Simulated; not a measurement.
# Timings for CH7MoN3O: B3LYP5 and PBE0

CH7MoN3O has 13 atoms, and is taken here with a charge of +1 and with spin multiplicity 2. A run at the PBE0/def2-SVPD level (193 basis functions) took 80 s, on 2 threads of an Arm Neoverse N1.

Neighbour distances include: Mo–O 1.69 Å, Mo–N 1.73 to 1.94 Å, C–N 1.42 Å, N–H 1.01 Å. Single point with forces, run with an electronic-structure code. Settings: def2-mTZVP (154 functions); unrestricted; scalar-relativistic; core potential. B3LYP5 took 6.5 s on 8 threads of an AMD EPYC 7B13 (Zen 3). Result: energy −349.85490 hartree.

Another geometry was used too. Neighbour distances include: Mo–O 1.69 Å, Mo–N 1.73 to 1.94 Å, C–N 1.42 Å, N–H 1.01 to 1.02 Å. Single point, computed with an electronic-structure code. Settings: def2-SVPD (193 functions); unrestricted; core potential. PBE0 took 80 s on 2 threads of an Arm Neoverse N1. Result: energy −349.25999 hartree.

The PBE0/def2-SVPD run was launched with `dft run input.yaml --threads 2 --pin off --max-ram 6090MiB --events-out events.jsonl --progress --plain --runs-dir runs`.

Each time is the wall time of a single run on a host shared with other jobs, which makes it rough. The program was a development build of December 2026, and later builds may differ in speed. Unless noted, its times include a search for a lower state from other starts. The results hold for the settings shown, and need not be converged.
